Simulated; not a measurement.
The cost of calculations on TmO

The system is a crystal of composition TmO. A run at the r²SCAN+U level (2 atoms, 9×9×9 k mesh) finished in 46 s, on 2 threads of an Arm Neoverse N1. Every run below took under a minute.

Cell: 2 atoms, space group R-3m, edges of 4.215 Å, angles of 34.3°, 10.59 Å³ per atom. Single points with forces and stress, computed with an electronic-structure code. Settings: spin-polarised.

Method    Basis        k mesh    Gap (eV)  Pressure (GPa)  Net moment (μB)  Wall time  Hardware                    Notes
PBE       PAW, 420 eV  12×12×12  none      48.7            1.34             22 s       2 threads, Arm Neoverse V2
r²SCAN+U  PAW, 500 eV  9×9×9     none      49.0            1.51             46 s       2 threads, Arm Neoverse N1  U = 4 eV on Tm; also populations

No ratio is drawn from the two times, since the runs differ in hardware and settings.

The r²SCAN+U run was launched with:
    dft run input.yaml --threads 2 --pin off --max-ram 3072MiB --backend cpu --events-out ev --progress --plain --runs-dir out

Times are wall-clock times, each measured once on a shared host, where other jobs can slow it. The program was a development build of December 2026, and later builds may differ in speed. With spin, its times can include a search for a lower state. Some runs may not have reached the lowest state. Results belong to these settings; their convergence is not shown here.
